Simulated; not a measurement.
# How long does r²SCAN take for NaNbSe3?

The system is a crystal of composition NaNbSe3. A relaxation of cell and atoms at the r²SCAN+rVV10 level (10 atoms, 6×6×6 k mesh) needed 85 s, on 4 threads of an Arm Neoverse V1.

Starting cell: 10 atoms, space group I4/mcm, edges of 6.986 Å, angles of 122.9°, 122.9° and 85°, 22.96 Å³ per atom. Relaxation of cell and atoms, run with an electronic-structure code. Settings: plane waves to 500 eV with PAW; a 6×6×6 k mesh; no spin polarisation. r²SCAN+rVV10 took 85 s on 4 threads of an Arm Neoverse V1. Result: relaxed volume 23.36 Å³/atom, no gap.

Starting cell: 10 atoms, space group I4/mcm, edges of 7.062 Å, angles of 120.2°, 120.2° and 89.7°, 24.85 Å³ per atom. Relaxation of cell and atoms, computed with an electronic-structure code. Further output: fields on a grid. Settings: plane waves to 420 eV with PAW; a 4×4×4 k mesh; no spin polarisation. PBEsol took 54 s on 4 threads of an Arm Neoverse V1. Result: relaxed volume 22.96 Å³/atom, no gap.

The r²SCAN+rVV10 run was launched with `dft run input.yaml --threads 4 --pin off --max-ram 4608MiB --backend cpu --events-out ev --progress --plain --runs-dir out`.

Each time is the wall time of a single run on a host shared with other jobs, which makes it rough. The program was a development build of December 2026, and later builds may differ in speed. Results belong to these settings; their convergence is not shown here.
